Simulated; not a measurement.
# How long does r²SCAN take for AlBN2H4?

AlBN2H4 has 8 atoms, and is taken here as neutral and with spin multiplicity 1. A run at the r²SCAN-D4/def2-SVP level (80 basis functions) finished in 3.9 s, on 1 thread of an Intel Xeon at 2.5 GHz (Skylake/Cascade Lake).

Neighbour distances include: Al–N 1.98 to 1.99 Å, Al–B 2.13 Å, B–N 1.33 to 1.34 Å, Al–H 1.54 Å. Single points, run with an electronic-structure code. Each one ran with 1 thread of an Intel Xeon at 2.5 GHz (Skylake/Cascade Lake).
- r²SCAN-D4 (def2-SVP, 80 functions; no search from other starts): 3.9 s; energy −378.95429 hartree
- HF (STO-3G, 28 functions): 0.80 s; energy −373.22601 hartree

No cost ratio is given, since the runs differ in settings.

The r²SCAN-D4/def2-SVP run was launched with `dft run input.yaml --threads 1 --pin off --max-ram 2610MiB --events-out events.jsonl --progress --plain --runs-dir runs`.

Times are wall-clock times, each measured once on a shared host, where other jobs can slow it. The times of the program are those of a development build of December 2026. Unless noted, its times include a search for a lower state from other starts. Results belong to these settings; their convergence is not shown here.
